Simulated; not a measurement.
# CrI3: results and run times by method

The system is a crystal of composition CrI3. A run at the HSE06 level (4 atoms, 4×4×4 k mesh) needed 3.2 min, on 2 threads of an Arm Neoverse V2. Every run below took under five minutes.

Cell: 4 atoms, space group Pm-3m, edges of 5.549 Å, angles of 90°, 42.72 Å³ per atom. Single points with forces, stress and populations, computed with an electronic-structure code. Settings: spin-polarised. Hardware for each run: 2 threads of an Arm Neoverse V2.

| Method | Basis | k mesh | Gap (eV) | Pressure (GPa) | Net moment (μB) | Wall time | Notes |
| --- | --- | --- | --- | --- | --- | --- | --- |
| PBE | PAW, 420 eV | 6×6×6 | none | 0.0 | 3.22 | 14 s |  |
| r²SCAN | PAW, 500 eV | 6×6×6 | none | 0.1 | 3.18 | 44 s | also fields on a grid |
| HSE06 | PAW, 420 eV | 4×4×4 | none | −0.1 | 3.38 | 3.2 min | also fields on a grid |

No ratio to PBE is drawn for r²SCAN or HSE06, since the runs differ in settings.

The HSE06 run was launched with `dft run input.yaml --threads 2 --pin off --max-ram 2662MiB --backend cpu --events-out ev --progress --plain --runs-dir out`.

Times are wall-clock times, each measured once on a shared host, where other jobs can slow it. The times of the program are those of a development build of December 2026. With spin, its times can include a search for a lower state. Results belong to these settings; their convergence is not shown here.
